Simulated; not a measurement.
# C2H8FGaSe: results and run times by method

C2H8FGaSe has 13 atoms, and is taken here with a charge of +1 and with spin multiplicity 2. A run at the PBE0-DH/x2c-TZVPPall level (301 basis functions) needed 61 s, on 4 threads of an Arm Neoverse V1. Every run below took under five minutes.

Neighbour distances include: Ga–Se 2.81 Å, Ga–F 1.80 Å, Ga–C 1.97 Å, Se–H 1.47 Å. Single points, computed with an electronic-structure code. Hardware for each run: 4 threads of an Arm Neoverse V1.
- revPBE-D3(BJ)-ATM (def2-TZVPD, 297 functions; restricted open-shell; also forces): 40 s; energy −4506.70517 hartree
- ωB97X-V (cc-pVTZ, 288 functions; unrestricted; no search from other starts; also forces): 2.0 min; energy −4506.67746 hartree
- PBE0-DH (x2c-TZVPPall, 301 functions; 21 frozen orbitals; unrestricted): 61 s; energy −4553.55133 hartree

No ratio to revPBE-D3(BJ)-ATM/def2-TZVPD is drawn for ωB97X-V/cc-pVTZ or PBE0-DH/x2c-TZVPPall, since the runs differ in settings.

The PBE0-DH/x2c-TZVPPall run was launched with `dft run in.yaml --threads 4 --pin off --events-out ev --progress --plain --max-ram 11315MiB`.

Times are wall-clock times, each measured once on a host shared with other jobs, which makes it rough. The times of the program are those of a development build of December 2026. Unless noted, its times include a search for a lower state from other starts. Results belong to these settings; their convergence is not shown here.
